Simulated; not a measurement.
# How long does r²SCAN take for C2H10GeO2Si?

C2H10GeO2Si (SMILES CO[SiH2]O[CH2][GeH3]) has 16 atoms, and is taken here as neutral and with spin multiplicity 1. A run at the r²SCAN-D4/def2-SVP level (156 basis functions) took 3.3 s, on 2 threads of an Intel Xeon at 2.7 GHz. Every run below took under ten seconds.

Neighbour distances include: Ge–C 1.98 Å, Si–O 1.61 to 1.62 Å, C–O 1.40 Å, Ge–H 1.49 to 1.50 Å. Single points, run with an electronic-structure code. Each one ran with 2 threads of an Intel Xeon at 2.7 GHz.
- r²SCAN-D4 (def2-SVP, 156 functions; no search from other starts): 3.3 s; energy −2598.51639 hartree
- HF (STO-3G, 57 functions): 0.55 s; energy −2565.72089 hartree

No ratio is drawn from the two times, since the runs differ in settings.

The r²SCAN-D4/def2-SVP run was launched with `dft run input.yaml --threads 2 --pin off --max-ram 5220MiB --events-out events.jsonl --progress --plain --runs-dir runs`.

Times are wall-clock times, each measured once on a shared host, where other jobs can slow it. The times of the program are those of a development build of December 2026. Unless noted, its times include a search for a lower state from other starts. Results belong to these settings; their convergence is not shown here.
